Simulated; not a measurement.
# What ωB97X and B3LYP5 cost for C2H5BO2

C2H5BO2 has 10 atoms, and is taken here as neutral and with spin multiplicity 3, which need not be its ground state. A run at the B3LYP5/def2-SVPD level (146 basis functions) took 7.5 s, on 2 threads of an Arm Neoverse V1.

Neighbour distances include: C–O 1.20 to 1.47 Å, B–O 1.73 Å, C–C 1.54 Å, B–C 1.60 Å. Single point with forces, computed with an electronic-structure code. Settings: def2-SVPD (146 functions); unrestricted. B3LYP5 took 7.5 s on 2 threads of an Arm Neoverse V1. Result: energy −254.04890 hartree, dipole 4.34 D.

Another geometry was used too. Neighbour distances include: C–O 1.02 to 1.48 Å, B–O 1.73 Å, C–C 1.57 Å, B–C 1.67 Å. The geometry need not be a minimum. Single point with forces, computed with an electronic-structure code. Settings: def2-mTZVPP (130 functions); unrestricted; no search from other starts; density fitting. ωB97X took 30 s on 2 threads of an Arm Neoverse V1. Result: energy −254.24671 hartree, dipole 3.96 D.

The B3LYP5/def2-SVPD run was launched with `dft run in.yaml --threads 2 --pin off --events-out ev --progress --plain --max-ram 4352MiB`.

Each time is the wall time of a single run on a host shared with other jobs, which makes it rough. The program was a development build of December 2026, and later builds may differ in speed. Unless noted, its times include a search for a lower state from other starts. The results hold for the settings shown, and need not be converged.
